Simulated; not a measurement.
# Timings for C2H5AlBBr: HF and r²SCAN

C2H5AlBBr (SMILES B=[C](C)[AlH][Br]) has 10 atoms, and is taken here as neutral and with spin multiplicity 1. A run at the r²SCAN-D4/def2-SVP level (117 basis functions) finished in 2.8 s, on 2 threads of an Arm Neoverse V1. Every run below took under ten seconds.

Neighbour distances include: Al–Br 2.26 Å, Al–C 1.99 Å, C–C 1.50 Å, B–C 1.37 Å. Single points, run with an electronic-structure code. Each one ran with 2 threads of an Arm Neoverse V1.

| Method | Basis | Energy (hartree) | Wall time | Notes |
| --- | --- | --- | --- | --- |
| r²SCAN-D4 | def2-SVP (117 functions) | −2920.10502 | 2.8 s | no search from other starts |
| HF | STO-3G (47 functions) | −2885.78020 | 0.26 s |  |

No cost ratio is given, since the runs differ in settings.

The r²SCAN-D4/def2-SVP run was launched with `dft run input.yaml --threads 2 --pin off --max-ram 4350MiB --events-out events.jsonl --progress --plain --runs-dir runs`.

Times are wall-clock times, each measured once on a shared host, where other jobs can slow it. The times of the program are those of a development build of December 2026. Unless noted, its times include a search for a lower state from other starts. The results hold for the settings shown, and need not be converged.
